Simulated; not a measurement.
How long does HSE06 take for W18SeS35?

The system is a supercell of composition W18SeS35 with a charge of +1 per cell. A run at the HSE06 level (54 atoms, 1×1×1 shifted k mesh) took 6.2 min, on 8 threads of an Arm Neoverse V2, building on an earlier run. Every run below took under ten minutes.

Cell: 54 atoms, edges of 9.381, 9.381 and 12.165 Å, angles of 90°, 90° and 120°, 17.17 Å³ per atom. Single points with forces, computed with an electronic-structure code. Settings: a 1×1×1 shifted k mesh; spin-polarised; total moment held. Each one ran with 8 threads of an Arm Neoverse V2.

Method  Basis                         Gap (eV)  Largest force (eV/Å)  Net moment (μB)  Wall time  Notes
LDA     PAW (an earlier set), 420 eV  0.03      0.445                 1.00             24 s
PBE     PAW (an earlier set), 550 eV  0.05      0.027                 1.00             29 s
r²SCAN  PAW (an earlier set), 500 eV  0.08      0.370                 1.00             51 s
HSE06   PAW (an earlier set), 420 eV  –         0.589                 –                6.2 min    started from an earlier run; also populations, field gradients and analysis of states

No ratio to PBE is drawn for r²SCAN or HSE06, since the runs differ in settings. At one k point in this cell, the results of HSE06 may be off.

The HSE06 run was launched with:
    dft run input.yaml --threads 8 --pin off --max-ram 18841MiB --backend cpu --events-out ev --progress --plain --runs-dir out

Times are wall-clock times, each measured once on a shared host, where other jobs can slow it. The times of the program are those of a development build of December 2026. With spin, its times can include a search for a lower state. Gaps lie between the cell's highest filled and lowest empty level on the k mesh. The 1×1×1 mesh is coarse, and a denser one would cost more. Results belong to these settings; their convergence is not shown here.
